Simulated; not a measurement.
Si3H2F2: results and run times by method

Si3H2F2 has 7 atoms, and is taken here as neutral and with spin multiplicity 1. A run at the CCSD(T)/def2-SVP level (92 basis functions) finished in 9.3 s, on 1 thread of an Arm Neoverse V2.

Neighbour distances: Si–Si 2.22 to 2.37 Å, Si–F 1.62 to 1.64 Å, Si–H 1.49 to 1.71 Å. Single points, computed with an electronic-structure code. Each run used 1 thread of an Arm Neoverse V2.

Method   Basis                       Energy (hartree)  Correlation energy (hartree)  HOMO–LUMO gap (eV)  Dipole (D)  Wall time  Notes
PBE0     def2-TZVPD (227 functions)  −1068.97920       –                             3.58                1.74        19 s       also forces
MP2      def2-TZVPP (216 functions)  −1067.82645       −0.83465                      –                   –           12 s       17 frozen orbitals
CCSD(T)  def2-SVP (92 functions)     −1067.11638       −0.69891                      –                   –           9.3 s      17 frozen orbitals

No ratio to PBE0/def2-TZVPD is drawn for MP2/def2-TZVPP or CCSD(T)/def2-SVP, since the runs differ in settings.

The CCSD(T)/def2-SVP run was launched with:
    dft run input.yaml --threads 1 --pin off --max-ram 2610MiB --events-out events.jsonl --progress --plain --runs-dir runs

Times are wall-clock times, each measured once on a shared host, where other jobs can slow it. The times of the program are those of a development build of December 2026. Unless noted, its times include a search for a lower state from other starts. The results hold for the settings shown, and need not be converged.
